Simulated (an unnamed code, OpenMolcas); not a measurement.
# Timings for C2H5BO: PBE, CCSD(T) and more

C2H5BO (SMILES B1CCO1) has 9 atoms, and is taken here as neutral and with spin multiplicity 3, which need not be its ground state. A run at the CCSD(T)/def2-SVP level (81 basis functions) took 84 s in the unnamed code, on 1 thread of an Arm Neoverse V2.

Neighbour distances include: C–O 1.45 Å, B–O 1.36 Å, C–C 1.53 Å, B–C 1.58 Å. Single points, run with the unnamed code. Settings: def2-SVP (81 functions); unrestricted. Each one ran with 1 thread of an Arm Neoverse V2.

| Method | Energy (hartree) | Correlation energy (hartree) | Wall time | Notes |
| --- | --- | --- | --- | --- |
| PBE | −178.72819 | – | 13 s |  |
| revPBE | −178.90559 | – | 13 s |  |
| r²SCAN | −178.84966 | – | 23 s |  |
| HF | −177.84477 | – | 6.6 s |  |
| B3LYP | −178.95479 | – | 15 s |  |
| HSE06 | −178.73068 | – | 19 s |  |
| PBE0 | −178.74044 | – | 18 s |  |
| B2PLYP | −178.74989 | – | 20 s | 4 frozen orbitals |
| MP2 | −178.33752 | −0.49275 | 6.3 s | 4 frozen orbitals |
| RPA@PBE | −178.69190 | −0.89437 | 29 s | 4 frozen orbitals |
| CCSD(T) | −178.40574 | −0.56097 | 84 s | 4 frozen orbitals |

No ratio to PBE is drawn for the higher levels, because of different settings or searches for a lower state. MP2 gives 88 % of the correlation energy of CCSD(T).

The geometry is the same as above. Single points, run with OpenMolcas 26.06. Settings: def2-SVP (81 functions). Each run used 1 thread of an Intel Xeon Platinum 8259CL (Cascade Lake).

| Method | Energy (hartree) | Dipole (D) | Notes |
| --- | --- | --- | --- |
| PBE | −178.72820 | 2.83 | unrestricted |
| r²SCAN | −178.84965 | 3.05 | unrestricted |
| HF | −177.83876 | 4.39 | unrestricted |
| PBE0 | −178.74044 | 3.13 | unrestricted |
| CCSD(T) | −178.42949 | – | 4 frozen orbitals; restricted open-shell |

The CCSD(T) (unnamed code) run was launched with `dft run run.yaml --threads 1 --pin off --max-ram 3480MiB --events-out events.jsonl --progress --plain --runs-dir runs`.

Times are wall-clock times, each measured once on a shared host, where other jobs can slow it. The times of the unnamed code are those of a development build of December 2026. Unless noted, its times include a search for a lower state from other starts. The results hold for the settings shown, and need not be converged.
